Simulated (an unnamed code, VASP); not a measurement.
CaCu2Cl4: PBEsol and r²SCAN

The system is a crystal of composition CaCu2Cl4. A relaxation of cell and atoms at the r²SCAN+rVV10 level (7 atoms, 6×6×6 k mesh) finished in 1.7 h in VASP, with 1 MPI rank on an AMD EPYC (Zen 5).

Starting cell: 7 atoms, space group I422, edges of 5.682 Å, angles of 106.6°, 106.6° and 115.5°, 20.00 Å³ per atom. Relaxation of cell and atoms, run with VASP 6.6.1. Settings: plane waves to 660 eV with PAW (Ca_sv, Cl, Cu); a 6×6×6 k mesh; no spin polarisation. r²SCAN+rVV10 took 1.7 h with 1 MPI rank on an AMD EPYC (Zen 5). Result: relaxed volume 20.39 Å³/atom, gap 2.58 eV.

The time of r²SCAN+rVV10 includes a first relaxation with PBE, which took 25 min.

Starting cell: 7 atoms, space group P1, edges of 5.702, 5.683 and 5.700 Å, angles of 105.6°, 107.1° and 115.9°, 20.13 Å³ per atom. Relaxation of cell and atoms, computed with the unnamed code. Settings: plane waves to 420 eV with PAW; a 4×4×4 k mesh; no spin polarisation; PBEsol. Result: relaxed volume 20.00 Å³/atom, gap 2.17 eV.

Each step of the r²SCAN+rVV10 run was launched with:
    mpirun -np 1 vasp_std > vasp.out

Each time is the wall time of a single run on a shared host, where other jobs can slow it. The unnamed code was a development build of December 2026. Gaps are read on the k mesh, which can miss the band edges. The results hold for the settings shown, and need not be converged.
